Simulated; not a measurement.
The cost of calculations on C3H8MgSn

C3H8MgSn has 13 atoms, and is taken here as neutral and with spin multiplicity 1. A run at the r²SCAN-D4/def2-SVP level (126 basis functions) needed 8.7 s, on 2 threads of an Intel Xeon at 2.5 GHz (Skylake/Cascade Lake). Every run below took under ten seconds.

Neighbour distances include: Mg–Sn 2.74 Å, Sn–C 2.10 Å, Mg–C 2.26 Å, C–C 1.50 to 1.53 Å. Single points, computed with an electronic-structure code. Each run used 2 threads of an Intel Xeon at 2.5 GHz (Skylake/Cascade Lake).

Method     Basis                     Energy (hartree)  Wall time  Notes
r²SCAN-D4  def2-SVP (126 functions)  −533.25906        8.7 s      no search from other starts; core potential
HF         STO-3G (59 functions)     −6277.19037       3.3 s

No cost ratio is given, since the runs differ in settings.

The r²SCAN-D4/def2-SVP run was launched with:
    dft run input.yaml --threads 2 --pin off --max-ram 4350MiB --events-out events.jsonl --progress --plain --runs-dir runs

Each time is the wall time of a single run on a host shared with other jobs, which makes it rough. The times of the program are those of a development build of December 2026. Unless noted, its times include a search for a lower state from other starts. Results belong to these settings; their convergence is not shown here.
